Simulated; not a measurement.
The cost of calculations on Cs3Ag9Sb4S12

The system is a periodic cell of composition Cs3Ag9Sb4S12. A run at the r²SCAN level (28 atoms, 4×4×4 k mesh) needed 5.7 min, on 2 threads of an Arm Neoverse V2.

Cell: 28 atoms, space group I-4, edges of 9.983 Å, angles of 111.3°, 111.3° and 105.9°, 27.27 Å³ per atom. Single points with forces, stress, populations and field gradients, computed with an electronic-structure code. Settings: a 4×4×4 k mesh; no spin polarisation. Hardware for each run: 2 threads of an Arm Neoverse V2.

Method  Basis        Gap (eV)  Pressure (GPa)  Largest force (eV/Å)  Wall time
PBE     PAW, 420 eV  1.53      −0.4            0.142                 3.5 min
r²SCAN  PAW, 500 eV  1.82      −1.6            0.455                 5.7 min

No cost ratio is given, since the runs differ in settings.

The r²SCAN run was launched with:
    dft run input.yaml --threads 2 --pin off --max-ram 5120MiB --backend cpu --events-out ev --progress --plain --runs-dir out

Times are wall-clock times, each measured once on a host shared with other jobs, which makes it rough. The program was a development build of December 2026, and later builds may differ in speed. Gaps are read on the k mesh, which can miss the band edges. The results hold for the settings shown, and need not be converged.
